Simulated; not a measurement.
Sn2TeO3: results and run times by method

The system is a crystal of composition Sn2TeO3. A run at the r²SCAN level (6 atoms, 12×12×12 k mesh) took 3.6 min, on 1 thread of an Arm Neoverse V1. Every run below took under ten minutes.

Cell: 6 atoms, space group Immm, edges of 9.766 Å, angles of 159.5°, 155.8° and 31.9°, 22.27 Å³ per atom. Single points with forces and stress, run with an electronic-structure code. Settings: a 12×12×12 k mesh; no spin polarisation. Each one ran with 1 thread of an Arm Neoverse V1.

Method  Basis        Gap (eV)  Pressure (GPa)  Largest force (eV/Å)  Wall time  Notes
PBE     PAW, 420 eV  none      0.0             0.001                 5.4 min    also bands on a path, DOS, Bader charges, populations and fields on a grid
r²SCAN  PAW, 500 eV  none      −3.1            0.521                 3.6 min

No ratio is drawn from the two times, since the runs differ in settings.

The r²SCAN run was launched with:
    dft run input.yaml --threads 1 --pin off --max-ram 2560MiB --backend cpu --events-out ev --progress --plain --runs-dir out

Each time is the wall time of a single run on a shared host, where other jobs can slow it. The program was a development build of December 2026, and later builds may differ in speed. Results belong to these settings; their convergence is not shown here.
